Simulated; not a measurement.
# Timings for CMoO: PBE, CCSDT(Q) and more

CMoO has 3 atoms, and is taken here as neutral and with spin multiplicity 5, which need not be its ground state. A run at the CCSDT(Q)/def2-SVP level (59 basis functions) took 27 s, on one NVIDIA H100 GPU and 2 threads of an AMD EPYC 7R13 (Zen 3). Every run below took under a minute.

Neighbour distances: Mo–C 1.87 Å, C–O 1.16 Å. Single points, run with an electronic-structure code. Settings: def2-SVP (59 functions); unrestricted; core potential.

| Method | Energy (hartree) | Correlation energy (hartree) | Wall time | Hardware | Notes |
| --- | --- | --- | --- | --- | --- |
| PBE | −181.24217 | – | 7.0 s | 1 thread, AMD EPYC 7R13 (Zen 3) |  |
| r²SCAN | −181.31522 | – | 5.5 s | 1 thread, AMD EPYC 7R13 (Zen 3) |  |
| HF | −180.12252 | – | 5.5 s | 1 thread, AMD EPYC 7R13 (Zen 3) |  |
| HSE06 | −181.19374 | – | 3.7 s | 1 thread, AMD EPYC 7R13 (Zen 3) |  |
| PBE0 | −181.19894 | – | 2.8 s | 1 thread, AMD EPYC 7R13 (Zen 3) |  |
| ωB97M-V | −181.19948 | – | 14 s | 1 thread, AMD EPYC 7R13 (Zen 3) |  |
| B2PLYP | −181.03734 | – | 4.2 s | 1 thread, AMD EPYC 7R13 (Zen 3) | 6 frozen orbitals |
| RPA@PBE | −180.71054 | −0.64146 | 12 s | 1 thread, AMD EPYC 7R13 (Zen 3) | 6 frozen orbitals |
| CCSD(T) | −180.54408 | −0.42156 | 28 s | 1 thread, AMD EPYC 7R13 (Zen 3) | 6 frozen orbitals |
| CCSDT(Q) | −180.54864 | −0.42612 | 27 s | 1 × NVIDIA H100 + 2 threads, AMD EPYC 7R13 (Zen 3) | 6 frozen orbitals |

No ratio to PBE is drawn for the higher levels, because of different hardware or searches for a lower state. ⟨S²⟩ of the unrestricted determinant reaches 6.58, against 6.00 for a pure spin state. CCSDT(Q) lies 4.56 millihartree below CCSD(T). The T1 diagnostic reaches 0.068, so coupled cluster is less dependable here than usual. A busy host probably lengthened the run of CCSDT(Q).

The CCSDT(Q) run was launched with `dft run in.yaml --threads 2 --pin off --events-out ev --progress --plain --max-ram 24576MiB --backend cuda --devices 0, --max-vram 18GiB`.

Each time is the wall time of a single run on a shared host, where other jobs can slow it. Other jobs may have used the GPU too. The times of the program are those of a development build of December 2026. Unless noted, its times include a search for a lower state from other starts. Results belong to these settings; their convergence is not shown here.
